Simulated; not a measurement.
# What PBE and RPA@PBE cost for Ga5As4H16

Ga5As4H16 has 25 atoms, and is taken here with a charge of −1 and with spin multiplicity 1. A run at the RPA@PBE/def2-TZVP level (528 basis functions) took 9.0 s, on one NVIDIA H100 GPU and 2 threads of an AMD EPYC 7R13 (Zen 3), building on an earlier run. Every run below took under a minute.

Neighbour distances: Ga–As 2.48 to 2.53 Å, As–H 1.53 Å, Ga–H 1.59 Å. Single points, computed with an electronic-structure code. Settings: no search from other starts. Each one ran with one NVIDIA H100 GPU and 2 threads of an AMD EPYC 7R13 (Zen 3).

| Method | Basis | Energy (hartree) | Correlation energy (hartree) | HOMO–LUMO gap (eV) | Wall time | Notes |
| --- | --- | --- | --- | --- | --- | --- |
| PBE-D4 | def2-TZVP (528 functions) | −18574.83316 | – | 4.22 | 10 s | density fitting; started from an earlier run; also forces |
| r²SCAN-D4 | def2-TZVP (528 functions) | −18577.56212 | – | 4.62 | 6.0 s | density fitting; started from an earlier run |
| HF | 6-31G (275 functions) | −18559.43270 | – | 11.08 | 9.0 s |  |
| B3LYP-D4 | 6-31G (275 functions) | −18574.92745 | – | 5.87 | 10 s |  |
| PBE0-D4 | def2-TZVP (528 functions) | −18575.31387 | – | 5.96 | 6.0 s | density fitting; started from an earlier run |
| ωB97M-V | 6-31G (275 functions) | −18573.36457 | – | – | 11 s | also forces |
| MP2 | def2-TZVP (528 functions) | −18564.84567 | −2.29652 | – | 7.5 s | 81 frozen orbitals; started from an earlier run |
| RPA@PBE | def2-TZVP (528 functions) | −18565.90982 | −3.61320 | – | 9.0 s | 81 frozen orbitals; started from an earlier run |

No ratio to PBE-D4/def2-TZVP is drawn for the higher levels, since the runs differ in settings.

The RPA@PBE/def2-TZVP run was launched with `dft run in.yaml --threads 2 --pin off --events-out ev --progress --plain --max-ram 32768MiB --backend cuda --devices 0, --max-vram 18GiB`.

Each time is the wall time of a single run on a host shared with other jobs, which makes it rough. Other jobs may have used the GPU too. The program was a development build of December 2026, and later builds may differ in speed. The results hold for the settings shown, and need not be converged.
